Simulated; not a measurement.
# C7H18Ge at 3 levels of theory: results, times and hardware

C7H18Ge has 26 atoms, and is taken here with a charge of +1 and with spin multiplicity 2. A run at the PBE0-D4/def2-TZVP level (373 basis functions) finished in 39 s, on 4 threads of an Arm Neoverse V2.

Neighbour distances: Ge–C 1.97 to 2.01 Å, C–C 1.54 Å, C–H 1.11 Å. Single points, run with an electronic-structure code. Settings: def2-TZVP (373 functions); unrestricted; no search from other starts. Hardware for each run: 4 threads of an Arm Neoverse V2.

| Method | Energy (hartree) | Wall time | Notes |
| --- | --- | --- | --- |
| PBE-D4 | −2353.69485 | 16 s | started from an earlier run |
| CAM-B3LYP-D4 | −2354.34978 | 28 s | started from an earlier run |
| PBE0-D4 | −2353.79759 | 39 s |  |

No ratio to PBE-D4 is drawn for CAM-B3LYP-D4 or PBE0-D4, because of different settings or a start from an earlier run.

The PBE0-D4 run was launched with `dft run in.yaml --threads 4 --pin off --events-out ev --progress --plain --max-ram 6963MiB`.

Each time is the wall time of a single run on a host shared with other jobs, which makes it rough. The program was a development build of December 2026, and later builds may differ in speed. Results belong to these settings; their convergence is not shown here.
